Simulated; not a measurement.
# How long does r²SCAN take for PdNiGe6?

The system is a crystal of composition PdNiGe6. A run at the r²SCAN level (8 atoms, 6×6×12 k mesh) took 7.1 min, on 1 thread of an Intel Xeon at 2.7 GHz. Every run below took under ten minutes.

Cell: 8 atoms, space group P-6m2, edges of 7.984, 7.984 and 2.798 Å, angles of 90°, 90° and 120°, 19.31 Å³ per atom. Single points with forces, stress, bands on a path, DOS, Bader charges and populations, run with an electronic-structure code. Settings: a 6×6×12 k mesh; no spin polarisation. Hardware for each run: 1 thread of an Intel Xeon at 2.7 GHz.

| Method | Basis | Gap (eV) | Pressure (GPa) | Largest force (eV/Å) | Wall time | Notes |
| --- | --- | --- | --- | --- | --- | --- |
| PBE | PAW, 420 eV | none | 0.0 | 0.004 | 4.6 min |  |
| r²SCAN | PAW, 500 eV | none | −3.3 | 0.054 | 7.1 min | also fields on a grid |

No ratio is drawn from the two times, since the runs differ in settings.

The r²SCAN run was launched with `dft run input.yaml --threads 1 --pin off --max-ram 2560MiB --backend cpu --events-out ev --progress --plain --runs-dir out`.

Each time is the wall time of a single run on a host shared with other jobs, which makes it rough. The times of the program are those of a development build of December 2026. The results hold for the settings shown, and need not be converged.
